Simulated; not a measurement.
# What PBE and PBE0 cost for NaH10O5

NaH10O5 has 16 atoms, and is taken here with a charge of +1 and with spin multiplicity 1. A geometry optimisation at the PBE0-D4/def2-TZVP level (247 basis functions) finished in 2.6 min, on 4 threads of an Intel Xeon at 2.5 GHz (Skylake/Cascade Lake). Every run below took under five minutes.

Neighbour distances at the start: Na–O 2.26 to 2.42 Å, O–H 0.97 to 0.98 Å. Geometry optimisations, computed with an electronic-structure code.

| Method | Basis | Energy (hartree) | Wall time | Hardware |
| --- | --- | --- | --- | --- |
| PBE-D4 | def2-SVP (135 functions) | −543.47865 | 15 s | 4 threads, Intel Xeon Platinum 8488C (Sapphire Rapids) |
| HF | 6-31G* (114 functions) | −541.88312 | 14 s | 4 threads, Intel Xeon Platinum 8488C (Sapphire Rapids) |
| PBE0-D4 | def2-TZVP (247 functions) | −544.02685 | 2.6 min | 4 threads, Intel Xeon at 2.5 GHz (Skylake/Cascade Lake) |

No ratio to PBE-D4/def2-SVP is drawn for PBE0-D4/def2-TZVP, since the runs differ in hardware and settings.

The PBE0-D4/def2-TZVP run was launched with `dft run input.yaml --threads 4 --pin off --max-ram 10240MiB --backend cpu --events-out ev --progress --plain --runs-dir out`.

Each time is the wall time of a single run on a host shared with other jobs, which makes it rough. The times of the program are those of a development build of December 2026. Unless noted, its times include a search for a lower state from other starts. The results hold for the settings shown, and need not be converged.
